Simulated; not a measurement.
# The cost of calculations on C5H3BrO3

C5H3BrO3 (SMILES CC1=C(Br)C(=O)OC1=O) has 12 atoms, and is taken here as neutral and with spin multiplicity 1. A run at the CCSD(T)/def2-SVP level (159 basis functions) finished in 72 s, on 4 threads of an Arm Neoverse V2. Every run below took under five minutes.

Neighbour distances: C–Br 1.86 Å, C–O 1.19 to 1.39 Å, C–C 1.35 to 1.50 Å, C–H 1.10 Å. Single points, run with an electronic-structure code. Each run used 4 threads of an Arm Neoverse V2.
- MP2 (def2-TZVPP, 338 functions; 17 frozen orbitals): 12 s; energy −2989.99825 hartree, correlation energy −1.73439 hartree
- CCSD(T) (def2-SVP, 159 functions; 17 frozen orbitals): 72 s; energy −2988.94604 hartree, correlation energy −1.48758 hartree

No cost ratio is given, since the runs differ in settings.

Another geometry was used too. Neighbour distances: C–Br 1.86 Å, C–O 1.19 to 1.38 Å, C–C 1.34 to 1.49 Å, C–H 1.09 Å. Single point, computed with an electronic-structure code. Settings: def2-SVP (159 functions); no search from other starts. r²SCAN-D4 took 2.2 s on 4 threads of an Arm Neoverse V2. Result: energy −2991.33176 hartree.

The CCSD(T)/def2-SVP run was launched with `dft run input.yaml --threads 4 --pin off --max-ram 7830MiB --events-out events.jsonl --progress --plain --runs-dir runs`.

Each time is the wall time of a single run on a host shared with other jobs, which makes it rough. The program was a development build of December 2026, and later builds may differ in speed. Unless noted, its times include a search for a lower state from other starts. Results belong to these settings; their convergence is not shown here.
